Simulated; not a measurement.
# What PBEsol and HSE06 cost for Cu32ZnO16

The system is a supercell of composition Cu32ZnO16. A run at the HSE06 level (49 atoms, 1×1×1 shifted k mesh) took 16 s, on one NVIDIA GB200 GPU and 8 threads of an Arm Neoverse V2. Every run below took under a minute.

Cell: 49 atoms, edges of 8.445 Å, angles of 90°, 12.29 Å³ per atom. Single point with forces, populations and analysis of states, run with an electronic-structure code. Settings: plane waves to 420 eV with PAW; a 1×1×1 shifted k mesh; no spin polarisation; symmetry off. HSE06 took 16 s on one NVIDIA GB200 GPU and 8 threads of an Arm Neoverse V2. Result: gap 1.56 eV, largest force 0.151 eV/Å.

At one k point in this cell, the results of HSE06 may be off.

Starting cell: 49 atoms, edges of 8.445 Å, angles of 90°, 12.29 Å³ per atom. Its atoms' positions may differ from those above. Relaxation of the atoms, computed with an electronic-structure code. Further output: populations. Settings: plane waves to 420 eV with PAW; a 1×1×1 shifted k mesh; no spin polarisation; symmetry off. PBEsol took 6.7 s on one NVIDIA GB200 GPU and 8 threads of an Arm Neoverse V2. Result: gap 0.71 eV.

The HSE06 run was launched with `dft run in.yaml --threads 8 --pin off --max-ram 118750MiB --runs-dir r --events-out ev --progress --plain --backend cuda --devices 0, --max-vram 170GiB`.

Times are wall-clock times, each measured once on a shared host, where other jobs can slow it. Other jobs may have used the GPU too. The program was a development build of December 2026, and later builds may differ in speed. Gaps lie between the cell's highest filled and lowest empty level on the k mesh. The 1×1×1 mesh is coarse, and a denser one would cost more. Results belong to these settings; their convergence is not shown here.
